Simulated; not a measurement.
# What PBE and CCSD(T) cost for C2HOS

C2HOS (SMILES S=C1[CH-]O1) has 5 atoms, and is taken here with a charge of −1 and with spin multiplicity 1. A run at the CCSD(T)/def2-TZVPPD level (182 basis functions) finished in 15 s, on 2 threads of an AMD EPYC 9R45 (Zen 5).

Neighbour distances: C–S 1.66 Å, C–O 1.30 to 1.73 Å, C–C 1.40 Å, C–H 1.10 Å. Single points, run with an electronic-structure code. Settings: def2-TZVPPD (182 functions). Each one ran with 2 threads of an AMD EPYC 9R45 (Zen 5).

| Method | Energy (hartree) | Correlation energy (hartree) | HOMO–LUMO gap (eV) | Wall time | Notes |
| --- | --- | --- | --- | --- | --- |
| PBE-D4 | −549.91653 | – | – | 0.85 s |  |
| r²SCAN-D4 | −550.14107 | – | – | 1.4 s |  |
| B3LYP-D4 | −550.27168 | – | – | 1.1 s |  |
| PBE0-D4 | −549.93566 | – | 4.89 | 0.95 s |  |
| ωB97M-V | −550.17890 | – | – | 3.1 s |  |
| CCSD(T) | −549.47483 | −0.78264 | – | 15 s | 8 frozen orbitals |

With matching settings and hardware, ωB97M-V took about 2.2 times as long as r²SCAN-D4, and CCSD(T) about 11 times. No ratio to r²SCAN-D4 is drawn for PBE0-D4, because of a very short run.

The CCSD(T) run was launched with `dft run in.yaml --threads 2 --pin off --events-out ev --progress --plain --max-ram 4352MiB`.

Times are wall-clock times, each measured once on a shared host, where other jobs can slow it. The times of the program are those of a development build of December 2026. Unless noted, its times include a search for a lower state from other starts. The results hold for the settings shown, and need not be converged.
